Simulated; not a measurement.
# BGeSiNH8 at 2 levels of theory: results, times and hardware

BGeSiNH8 (SMILES [NH2+]=[SiH][BH2-][GeH3]) has 12 atoms, and is taken here as neutral and with spin multiplicity 1. A run at the CCSD(T)/def2-SVP level (118 basis functions) took 11 s, on 2 threads of an Intel Xeon 6975P-C (Granite Rapids). Every run below took under a minute.

Neighbour distances include: B–Ge 2.13 Å, Si–N 1.71 Å, B–Si 1.92 Å, Ge–H 1.56 Å. Single points, computed with an electronic-structure code. Each one ran with 2 threads of an Intel Xeon 6975P-C (Granite Rapids).
- MP2 (def2-TZVPP, 264 functions; 16 frozen orbitals): 7.2 s; energy −2448.84316 hartree, correlation energy −0.72971 hartree
- CCSD(T) (def2-SVP, 118 functions; 16 frozen orbitals): 11 s; energy −2448.33224 hartree, correlation energy −0.68281 hartree

No ratio is drawn from the two times, since the runs differ in settings.

The CCSD(T)/def2-SVP run was launched with `dft run input.yaml --threads 2 --pin off --max-ram 5220MiB --events-out events.jsonl --progress --plain --runs-dir runs`.

Each time is the wall time of a single run on a host shared with other jobs, which makes it rough. The program was a development build of December 2026, and later builds may differ in speed. Unless noted, its times include a search for a lower state from other starts. Results belong to these settings; their convergence is not shown here.
